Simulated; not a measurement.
# What PBE and r²SCAN cost for Gd2RuIr

The system is a crystal of composition Gd2RuIr. A relaxation of cell and atoms at the r²SCAN level (4 atoms, 12×12×12 k mesh) finished in 6.3 min, on 1 thread of an Arm Neoverse V2. Every run below took under ten minutes.

Starting cell: 4 atoms, space group Fm-3m, edges of 4.855 Å, angles of 60°, 20.23 Å³ per atom. Relaxations of cell and atoms, computed with an electronic-structure code. Further output: populations. Settings: a 12×12×12 k mesh; spin-polarised.

| Method | Basis | Relaxed volume (Å³/atom) | Gap (eV) | Net moment (μB) | Wall time | Hardware |
| --- | --- | --- | --- | --- | --- | --- |
| PBE | PAW, 420 eV | 20.43 | none | 14.03 | 3.9 min | 1 thread, Arm Neoverse V1 |
| r²SCAN | PAW, 500 eV | 20.19 | none | 14.02 | 6.3 min | 1 thread, Arm Neoverse V2 |

No ratio is drawn from the two times, since the runs differ in hardware and settings.

The r²SCAN run was launched with `dft run input.yaml --threads 1 --pin off --max-ram 2560MiB --backend cpu --events-out ev --progress --plain --runs-dir out`.

Each time is the wall time of a single run on a shared host, where other jobs can slow it. The program was a development build of December 2026, and later builds may differ in speed. With spin, its times can include a search for a lower state. Some runs may not have reached the lowest state. The results hold for the settings shown, and need not be converged.
